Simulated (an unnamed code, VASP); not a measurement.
Timings for TiI4: PBE, PBE0 and more

The system is a crystal of composition TiI4.

Starting cell: 10 atoms, space group C2/c, edges of 7.745, 7.745 and 6.859 Å, angles of 90.6°, 90.6° and 62.8°, 36.60 Å³ per atom. Relaxations of cell and atoms, run with the unnamed code. Settings: a 4×4×4 k mesh; no spin polarisation.

Method  Basis                         Relaxed volume (Å³/atom)  Gap (eV)  Wall time  Hardware
PBE     PAW, 420 eV                   47.21                     1.22      12 min     4 threads, AMD EPYC 7R43 (Zen 3)
r²SCAN  PAW (an earlier set), 500 eV  40.39                     1.26      78 s       4 threads, AMD EPYC 9R45 (Zen 5)

No cost ratio is given, since the runs differ in hardware and settings.

Another cell: 10 atoms, space group C2/c, edges of 8.082, 8.082 and 6.959 Å, angles of 90.6°, 90.6° and 62.7°, 40.39 Å³ per atom. Single point with forces and stress, run with VASP 6.6.1. Settings: plane waves to 400 eV with PAW (I, Ti_sv); a 2×2×4 k mesh; no spin polarisation; PBE0 (PRECFOCK = Fast). Result: gap 2.63 eV, pressure −0.6 GPa, largest force 0.300 eV/Å.

Each step of the PBE0 run was launched with:
    mpirun -np 4 vasp_std > vasp.out

Each time is the wall time of a single run on a shared host, where other jobs can slow it. The unnamed code was a development build of December 2026, and later builds may differ in speed. Gaps are read on the k mesh, which can miss the band edges. Results belong to these settings; their convergence is not shown here.
